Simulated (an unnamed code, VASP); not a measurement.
# How long does r²SCAN take for TiFe2?

The system is a supercell of composition TiFe2. A run at the r²SCAN level (3 atoms, 5×5×5 shifted k mesh) finished in 25 min in VASP, with 1 MPI rank on an Intel Xeon Platinum 8481C (Sapphire Rapids).

Cell: 3 atoms, edges of 4.297, 4.394 and 4.429 Å, angles of 57.2°, 57.4° and 57.3°, 18.49 Å³ per atom. Single points with forces, stress and populations, computed with VASP 6.6.1. Settings: a 5×5×5 shifted k mesh; spin-polarised. Hardware for each run: 1 MPI rank on an Intel Xeon Platinum 8481C (Sapphire Rapids).

| Method | Basis | Gap (eV) | Pressure (GPa) | Largest force (eV/Å) | Net moment (μB) | Wall time |
| --- | --- | --- | --- | --- | --- | --- |
| LDA | PAW (Fe, Ti_sv), 520 eV | none | −21.9 | 0.759 | 3.18 | 7.5 min |
| r²SCAN | PAW (Fe, Ti_sv), 580 eV | none | −7.9 | 1.171 | 3.70 | 25 min |

No ratio is drawn from the two times, since the runs differ in settings. The forces show that the atoms are well away from equilibrium. The time of r²SCAN includes a first step with PBE, which took 7.2 min. A busy host probably lengthened the runs of LDA and r²SCAN.

The starting cell is the same as above. Relaxation of cell and atoms, run with the unnamed code. Further output: DOS, Bader charges, populations and fields on a grid. Settings: plane waves to 500 eV with PAW; a 5×5×5 shifted k mesh; spin-polarised; started from an earlier run. r²SCAN result: relaxed volume 13.25 Å³/atom, no gap, net moment 3.71 μB.

Each step of the r²SCAN (VASP) run was launched with `mpirun -np 1 vasp_std > vasp.out`.

Times are wall-clock times, each measured once on a host shared with other jobs, which makes it rough. The unnamed code was a development build of December 2026. Some runs may not have reached the lowest state. Results belong to these settings; their convergence is not shown here.
